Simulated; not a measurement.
# C3H9ClSi3 at 2 levels of theory: results, times and hardware

C3H9ClSi3 (SMILES C=C1C[SiH]([SiH3])[SiH]1Cl) has 16 atoms, and is taken here as neutral and with spin multiplicity 3, which need not be its ground state. A run at the PBE0/def2-SVPD level (231 basis functions) took 18 s, on 4 threads of an Arm Neoverse V1.

Neighbour distances include: Si–Cl 2.08 Å, Si–Si 2.34 to 2.35 Å, Si–C 1.89 to 1.94 Å, C–C 1.34 to 1.52 Å. Single point, run with an electronic-structure code. Settings: def2-SVPD (231 functions); unrestricted. PBE0 took 18 s on 4 threads of an Arm Neoverse V1. Result: energy −1447.14119 hartree.

Another geometry was used too. Neighbour distances include: Si–Cl 2.03 Å, Si–Si 2.31 to 2.35 Å, Si–C 1.90 to 1.94 Å, C–C 1.32 to 1.51 Å. Single point, computed with an electronic-structure code. Settings: def2-SVP (159 functions); unrestricted; no search from other starts. r²SCAN-D4 took 5.7 s on 4 threads of an Arm Neoverse V1. Result: energy −1447.60293 hartree.

The PBE0/def2-SVPD run was launched with `dft run input.yaml --threads 4 --pin off --max-ram 7830MiB --events-out events.jsonl --progress --plain --runs-dir runs`.

Each time is the wall time of a single run on a host shared with other jobs, which makes it rough. The times of the program are those of a development build of December 2026. Unless noted, its times include a search for a lower state from other starts. Results belong to these settings; their convergence is not shown here.
